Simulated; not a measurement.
What r²SCAN and CCSD(T) cost for C3H4FLi

C3H4FLi has 9 atoms, and is taken here as neutral and with spin multiplicity 1. A run at the CCSD(T)/def2-TZVP level (162 basis functions) finished in 65 s, on 2 threads of an Intel Xeon at 2.5 GHz (Skylake/Cascade Lake). Every run below took under five minutes.

Neighbour distances include: C–F 1.56 Å, C–C 1.31 to 1.48 Å, Li–F 1.78 Å, Li–C 1.95 to 2.24 Å. Single points, run with an electronic-structure code. Each run used 2 threads of an Intel Xeon at 2.5 GHz (Skylake/Cascade Lake).

Method   Basis                       Energy (hartree)  Correlation energy (hartree)  HOMO–LUMO gap (eV)  Dipole (D)  Wall time  Notes
PBE0     def2-TZVPD (204 functions)  −223.88969        –                             5.64                2.48        9.9 s      also forces
CCSD(T)  def2-TZVP (162 functions)   −223.71117        −0.84005                      –                   –           65 s       4 frozen orbitals

No cost ratio is given, since the runs differ in settings.

Another geometry was used too. Neighbour distances include: C–F 1.49 Å, C–C 1.31 to 1.49 Å, Li–F 1.85 Å, Li–C 1.93 to 2.26 Å. Single point, computed with an electronic-structure code. Settings: def2-SVP (85 functions); no search from other starts. r²SCAN-D4 took 2.5 s on 2 threads of an Intel Xeon at 2.5 GHz (Skylake/Cascade Lake). Result: energy −223.77213 hartree.

The CCSD(T)/def2-TZVP run was launched with:
    dft run input.yaml --threads 2 --pin off --max-ram 4350MiB --events-out events.jsonl --progress --plain --runs-dir runs

Times are wall-clock times, each measured once on a host shared with other jobs, which makes it rough. The program was a development build of December 2026, and later builds may differ in speed. Unless noted, its times include a search for a lower state from other starts. Results belong to these settings; their convergence is not shown here.
